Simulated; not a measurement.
# How long does r²SCAN take for C2LiNaO?

C2LiNaO has 5 atoms, and is taken here as neutral and with spin multiplicity 1. A run at the r²SCAN-D4/def2-SVP level (66 basis functions) needed 2.0 s, on 1 thread of an Arm Neoverse V1. Every run below took under ten seconds.

Neighbour distances include: Na–O 2.24 Å, Na–C 2.14 to 2.43 Å, C–O 1.25 Å, C–C 1.25 Å. Single points, computed with an electronic-structure code. Hardware for each run: 1 thread of an Arm Neoverse V1.

| Method | Basis | Energy (hartree) | Wall time | Notes |
| --- | --- | --- | --- | --- |
| r²SCAN-D4 | def2-SVP (66 functions) | −320.91635 | 2.0 s | no search from other starts |
| HF | STO-3G (29 functions) | −315.75092 | 0.16 s |  |

No cost ratio is given, since the runs differ in settings.

The r²SCAN-D4/def2-SVP run was launched with `dft run input.yaml --threads 1 --pin off --max-ram 2610MiB --events-out events.jsonl --progress --plain --runs-dir runs`.

Each time is the wall time of a single run on a host shared with other jobs, which makes it rough. The program was a development build of December 2026, and later builds may differ in speed. Unless noted, its times include a search for a lower state from other starts. The results hold for the settings shown, and need not be converged.
